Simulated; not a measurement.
# Timings for Ba8MgZr8O24: r²SCAN and HSE06

The system is a supercell of composition Ba8MgZr8O24. A run at the HSE06 level (41 atoms, 1×1×1 shifted k mesh) finished in 2.3 min, on 7 threads of an Arm Neoverse V2. Every run below took under five minutes.

Cell: 41 atoms, edges of 8.362 Å, angles of 90°, 14.26 Å³ per atom. Single points with forces, populations and analysis of states, run with an electronic-structure code. Settings: a 1×1×1 shifted k mesh; no spin polarisation; symmetry off. Hardware for each run: 7 threads of an Arm Neoverse V2.

| Method | Basis | Gap (eV) | Largest force (eV/Å) | Wall time |
| --- | --- | --- | --- | --- |
| r²SCAN | PAW, 500 eV | 0.21 | 0.331 | 17 s |
| HSE06 | PAW, 420 eV | 0.49 | 0.133 | 2.3 min |

No cost ratio is given, since the runs differ in settings. At one k point in this cell, the results of HSE06 may be off.

The HSE06 run was launched with `dft run in.yaml --threads 7 --pin off --max-ram 13300MiB --runs-dir r --events-out ev --progress --plain`.

Times are wall-clock times, each measured once on a host shared with other jobs, which makes it rough. The program was a development build of December 2026, and later builds may differ in speed. Gaps lie between the cell's highest filled and lowest empty level on the k mesh. The 1×1×1 mesh is coarse, and a denser one would cost more. The results hold for the settings shown, and need not be converged.
